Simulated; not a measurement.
C4H11BGe at 2 levels of theory: results, times and hardware

C4H11BGe has 17 atoms, and is taken here as neutral and with spin multiplicity 1. A run at the CCSD(T)/def2-SVP level (157 basis functions) took 14 s, on 4 threads of an Intel Xeon 6975P-C (Granite Rapids). Every run below took under a minute.

Neighbour distances include: Ge–C 1.99 Å, C–C 1.43 to 1.50 Å, B–C 1.74 to 1.77 Å, Ge–H 1.55 Å. Single points, computed with an electronic-structure code. Hardware for each run: 4 threads of an Intel Xeon 6975P-C (Granite Rapids).

Method   Basis                       Energy (hartree)  Correlation energy (hartree)  Wall time  Notes
MP2      def2-TZVPP (357 functions)  −2258.99162       −1.06942                      7.5 s      14 frozen orbitals
CCSD(T)  def2-SVP (157 functions)    −2258.45990       −0.99637                      14 s       14 frozen orbitals

No cost ratio is given, since the runs differ in settings.

The CCSD(T)/def2-SVP run was launched with:
    dft run input.yaml --threads 4 --pin off --max-ram 7830MiB --events-out events.jsonl --progress --plain --runs-dir runs

Each time is the wall time of a single run on a host shared with other jobs, which makes it rough. The times of the program are those of a development build of December 2026. Unless noted, its times include a search for a lower state from other starts. Results belong to these settings; their convergence is not shown here.
